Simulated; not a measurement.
# Ga8SbAs7: results and run times by method

The system is a periodic cell of composition Ga8SbAs7. A run at the r²SCAN level (64 atoms, 1×1×1 shifted k mesh) finished in 14 s, on one NVIDIA H100 GPU and 4 threads of an AMD EPYC 7R13 (Zen 3). Every run below took under a minute.

Cell: 64 atoms, space group P-43m, edges of 11.433 Å, angles of 90°, 23.35 Å³ per atom. Single point with forces, populations, fields on a grid and analysis of states, run with an electronic-structure code. Settings: plane waves to 500 eV with PAW; a 1×1×1 shifted k mesh; no spin polarisation; symmetry off. r²SCAN took 14 s on one NVIDIA H100 GPU and 4 threads of an AMD EPYC 7R13 (Zen 3). Result: gap 1.51 eV, largest force 0.038 eV/Å.

Starting cell: 64 atoms, edges of 11.429 Å, angles of 90°, 23.33 Å³ per atom. Relaxation of the atoms and part of the cell, computed with an electronic-structure code. Further output: populations. Settings: plane waves to 420 eV with PAW; a 1×1×1 shifted k mesh; no spin polarisation; symmetry off. PBEsol took 14 s on one NVIDIA H100 GPU and 4 threads of an AMD EPYC 7R13 (Zen 3). Result: relaxed volume 23.35 Å³/atom, gap 1.07 eV.

The r²SCAN run was launched with `dft run in.yaml --threads 4 --pin off --max-ram 42750MiB --runs-dir r --events-out ev --progress --plain --backend cuda --devices 0, --max-vram 37GiB`.

Each time is the wall time of a single run on a shared host, where other jobs can slow it. Other jobs may have used the GPU too. The times of the program are those of a development build of December 2026. Gaps are read on the k mesh, which can miss the band edges. The results hold for the settings shown, and need not be converged.
